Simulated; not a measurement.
# B6SiH12: results and run times by method

B6SiH12 has 19 atoms, and is taken here as neutral and with spin multiplicity 1. A run at the CCSD(T)/def2-SVP level (162 basis functions) finished in 19 s, on 4 threads of an Intel Xeon Platinum 8488C (Sapphire Rapids), building on an earlier run. Every run below took under a minute.

Neighbour distances: B–Si 2.02 Å, B–B 1.66 to 1.81 Å, Si–H 1.51 Å, B–H 1.21 to 1.40 Å. Single points, run with an electronic-structure code. Settings: no search from other starts; started from an earlier run. Hardware for each run: 4 threads of an Intel Xeon Platinum 8488C (Sapphire Rapids).

| Method | Basis | Energy (hartree) | Correlation energy (hartree) | HOMO–LUMO gap (eV) | Dipole (D) | Wall time | Notes |
| --- | --- | --- | --- | --- | --- | --- | --- |
| PBE-D4 | def2-TZVP (295 functions) | −445.45145 | – | 4.17 | 2.36 | 3.5 s | also forces |
| r²SCAN-D4 | def2-TZVP (295 functions) | −445.72839 | – | 4.56 | – | 5.0 s |  |
| HSE06-D4 | def2-TZVP (295 functions) | −445.50947 | – | 5.32 | – | 3.9 s |  |
| PBE0-D4 | def2-TZVP (295 functions) | −445.53069 | – | 6.08 | – | 3.8 s |  |
| r²SCAN0-D4 | def2-TZVP (295 functions) | −445.72272 | – | 6.31 | – | 5.5 s |  |
| MP2 | def2-TZVP (295 functions) | −444.82201 | −0.83044 | – | – | 5.5 s | 11 frozen orbitals |
| CCSD(T) | def2-SVP (162 functions) | −444.57569 | −0.83842 | – | – | 19 s | 11 frozen orbitals |

No ratio to PBE-D4/def2-TZVP is drawn for the higher levels, since the runs differ in settings.

The CCSD(T)/def2-SVP run was launched with `dft run in.yaml --threads 4 --pin off --events-out ev --progress --plain --max-ram 4787MiB`.

Each time is the wall time of a single run on a shared host, where other jobs can slow it. The times of the program are those of a development build of December 2026. Results belong to these settings; their convergence is not shown here.
